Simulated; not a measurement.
The cost of calculations on Hf31NO64

The system is a supercell of composition Hf31NO64. A run at the HSE06 level (96 atoms, 1×1×1 k mesh) took 94 s, on one NVIDIA H100 GPU and 4 threads of an AMD EPYC 7R13 (Zen 3), building on an earlier run. Every run below took under five minutes.

Cell: 96 atoms, edges of 10.323, 10.425 and 10.705 Å, angles of 90°, 99.7° and 90°, 11.83 Å³ per atom. Single points with forces, run with an electronic-structure code. Settings: a 1×1×1 k mesh; spin-polarised; total moment held. Each one ran with one NVIDIA H100 GPU and 4 threads of an AMD EPYC 7R13 (Zen 3).

Method  Basis                         Gap (eV)  Largest force (eV/Å)  Net moment (μB)  Wall time  Notes
PBE     PAW (an earlier set), 420 eV  1.19      0.009                 1.00             11 s       started from an earlier run
r²SCAN  PAW (an earlier set), 500 eV  1.88      0.373                 1.00             17 s
HSE06   PAW (an earlier set), 420 eV  3.22      1.142                 1.00             94 s       started from an earlier run; also populations, field gradients and analysis of states

No ratio to PBE is drawn for r²SCAN or HSE06, since the runs differ in settings. The gap is 2.03 eV wider with HSE06 than with PBE.

Each time is the wall time of a single run on a host shared with other jobs, which makes it rough. Other jobs may have used the GPU too. The program was a development build of December 2026, and later builds may differ in speed. With spin, its times can include a search for a lower state. Gaps lie between the cell's highest filled and lowest empty level on the k mesh. The results hold for the settings shown, and need not be converged.
